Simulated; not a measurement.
# What HF and r²SCAN cost for CH5NSSi

CH5NSSi (SMILES [SiH3]N1CS1) has 9 atoms, and is taken here as neutral and with spin multiplicity 1. A run at the r²SCAN-D4/def2-SVP level (89 basis functions) needed 1.1 s, on 2 threads of an AMD EPYC 7B13 (Zen 3). Every run below took under ten seconds.

Neighbour distances include: N–S 1.74 Å, C–S 1.77 Å, Si–N 1.74 Å, C–N 1.41 Å. Single points, computed with an electronic-structure code. Each one ran with 2 threads of an AMD EPYC 7B13 (Zen 3).
- r²SCAN-D4 (def2-SVP, 89 functions; no search from other starts): 1.1 s; energy −783.09709 hartree, HOMO–LUMO gap 3.65 eV
- HF (STO-3G, 33 functions): 0.16 s; energy −772.78580 hartree

No cost ratio is given, since the runs differ in settings.

The r²SCAN-D4/def2-SVP run was launched with `dft run input.yaml --threads 2 --pin off --max-ram 5220MiB --events-out events.jsonl --progress --plain --runs-dir runs`.

Each time is the wall time of a single run on a shared host, where other jobs can slow it. The program was a development build of December 2026, and later builds may differ in speed. Unless noted, its times include a search for a lower state from other starts. Results belong to these settings; their convergence is not shown here.
